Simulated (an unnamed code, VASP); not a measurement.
# How long does HSE06 take for Zn4Si8S4?

The system is an interface cell of composition Zn4Si8S4. A run at the HSE06 level (16 atoms, 4×3×1 k mesh) took 22 min in VASP, on one NVIDIA H100 GPU and 4 MPI ranks on an AMD EPYC 7R13 (Zen 3).

Cell: 16 atoms, edges of 3.787, 5.356 and 15.346 Å, angles of 90°. Single points with forces and stress, run with VASP 6.6.1. Settings: no spin polarisation.

| Method | Basis | k mesh | Gap (eV) | Largest force (eV/Å) | Wall time | Hardware | Notes |
| --- | --- | --- | --- | --- | --- | --- | --- |
| PBEsol | PAW (S, Si, Zn), 400 eV | 6×4×2 | 0.88 | 0.020 | 5.5 min | 1 MPI rank, AMD EPYC (Zen 5) |  |
| r²SCAN | PAW (S, Si, Zn), 440 eV | 4×3×1 | 1.22 | 0.124 | 6.3 min | 1 MPI rank, AMD EPYC (Zen 5) |  |
| HSE06 | PAW (S, Si, Zn), 400 eV | 4×3×1 | 1.64 | 0.296 | 22 min | 1 × NVIDIA H100 + 4 MPI ranks, AMD EPYC 7R13 (Zen 3) | PRECFOCK = Fast |

No ratio to PBEsol is drawn for r²SCAN or HSE06, since the runs differ in hardware or settings. The times of r²SCAN and HSE06 include a first step with PBE, which took 1.7 min and 60 s. A busy host probably lengthened the run of HSE06.

The cell is the same as above. Single points with forces, populations and analysis of states, computed with the unnamed code. Settings: a 4×3×1 k mesh; no spin polarisation. Each one ran with one NVIDIA GB300 GPU and 8 threads of an Arm Neoverse V2.

| Method | Basis | Gap (eV) | Largest force (eV/Å) |
| --- | --- | --- | --- |
| r²SCAN | PAW, 500 eV | 1.21 | 0.094 |
| HSE06 | PAW, 420 eV | 1.63 | 0.254 |

Each step of the HSE06 (VASP) run was launched with `mpirun -np 4 vasp_std > vasp.out`.

Times are wall-clock times, each measured once on a shared host, where other jobs can slow it. Other jobs may have used the GPU too. The unnamed code was a development build of December 2026. Gaps lie between the cell's highest filled and lowest empty level on the k mesh. The results hold for the settings shown, and need not be converged.
